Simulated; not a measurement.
# What PBE and CCSD(T) cost for C6H10

C6H10 has 16 atoms, and is taken here with a charge of +1 and with spin multiplicity 2. A run at the CCSD(T)/def2-TZVPP level (326 basis functions) needed 40 s, on one NVIDIA H100 GPU and 2 threads of an AMD EPYC 7R13 (Zen 3).

Neighbour distances: C–C 1.33 to 1.54 Å, C–H 1.08 to 1.10 Å. Single points, computed with an electronic-structure code. Settings: unrestricted. Each run used one NVIDIA H100 GPU and 2 threads of an AMD EPYC 7R13 (Zen 3).

| Method | Basis | Energy (hartree) | Correlation energy (hartree) | Wall time | Notes |
| --- | --- | --- | --- | --- | --- |
| PBE-D4 | def2-TZVPP (326 functions) | −234.10402 | – | 8.5 s |  |
| r²SCAN-D4 | def2-TZVPP (326 functions) | −234.27791 | – | 6.0 s |  |
| B3LYP-D4 | def2-TZVPP (326 functions) | −234.44406 | – | 7.5 s |  |
| PBE0-D4 | def2-TZVPP (326 functions) | −234.13957 | – | 6.5 s |  |
| ωB97M-V | def2-TZVPP (326 functions) | −234.29090 | – | 16 s |  |
| B2PLYP | def2-TZVPP (326 functions) | −234.18803 | – | 16 s | 6 frozen orbitals |
| MP2 | def2-QZVPP (642 functions) | −233.84790 | −1.00668 | 17 s | 6 frozen orbitals |
| CCSD(T) | def2-TZVPP (326 functions) | −233.88234 | −1.05166 | 40 s | 6 frozen orbitals |

No ratio to PBE-D4/def2-TZVPP is drawn for the higher levels, because of different settings or searches for a lower state. A busy host probably lengthened several of these runs.

The CCSD(T)/def2-TZVPP run was launched with `dft run in.yaml --threads 2 --pin off --events-out ev --progress --plain --max-ram 32768MiB --backend cuda --devices 0, --max-vram 18GiB`.

Times are wall-clock times, each measured once on a host shared with other jobs, which makes it rough. Other jobs may have used the GPU too. The program was a development build of December 2026, and later builds may differ in speed. Unless noted, its times include a search for a lower state from other starts. Results belong to these settings; their convergence is not shown here.
